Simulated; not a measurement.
How long does CCSD(T) take for C3H7FOSi?

C3H7FOSi (SMILES C=C(F)O[SiH2]C) has 13 atoms, and is taken here as neutral and with spin multiplicity 1. A run at the CCSD(T)/def2-TZVPP level (295 basis functions) took 7.5 s, on one NVIDIA H100 GPU and 2 threads of an AMD EPYC 7R13 (Zen 3). Every run below took under ten seconds.

Neighbour distances include: Si–O 1.68 Å, Si–C 1.85 Å, C–F 1.35 Å, C–O 1.32 Å. Single points, computed with an electronic-structure code. Hardware for each run: one NVIDIA H100 GPU and 2 threads of an AMD EPYC 7R13 (Zen 3).

Method     Basis                       Energy (hartree)  Correlation energy (hartree)  HOMO–LUMO gap (eV)  Dipole (D)  Wall time  Notes
PBE-D4     def2-TZVPP (295 functions)  −582.76942        –                             5.29                1.37        3.1 s      also forces
r²SCAN-D4  def2-TZVPP (295 functions)  −583.07606        –                             5.91                1.39        2.7 s      also forces
PBE0-D4    def2-TZVPP (295 functions)  −582.81229        –                             7.40                –           2.4 s
ωB97M-V    def2-TZVPP (295 functions)  −583.12142        –                             11.27               1.29        6.5 s      also forces
ωB97X-V    def2-TZVPP (295 functions)  −583.11041        –                             11.73               –           3.5 s
B2PLYP     def2-TZVPP (295 functions)  −582.91751        –                             –                   –           4.0 s      10 frozen orbitals
MP2        def2-QZVPP (565 functions)  −582.28301        −1.18215                      –                   –           4.9 s      10 frozen orbitals
CCSD(T)    def2-TZVPP (295 functions)  −582.26341        −1.18499                      –                   –           7.5 s      10 frozen orbitals

No ratio to PBE-D4/def2-TZVPP is drawn for the higher levels, because of different settings or a GPU on a shared host.

The CCSD(T)/def2-TZVPP run was launched with:
    dft run in.yaml --threads 2 --pin off --events-out ev --progress --plain --max-ram 22528MiB --backend cuda --devices 0, --max-vram 18GiB

Times are wall-clock times, each measured once on a host shared with other jobs, which makes it rough. Other jobs may have used the GPU too. The times of the program are those of a development build of December 2026. Unless noted, its times include a search for a lower state from other starts. The results hold for the settings shown, and need not be converged.
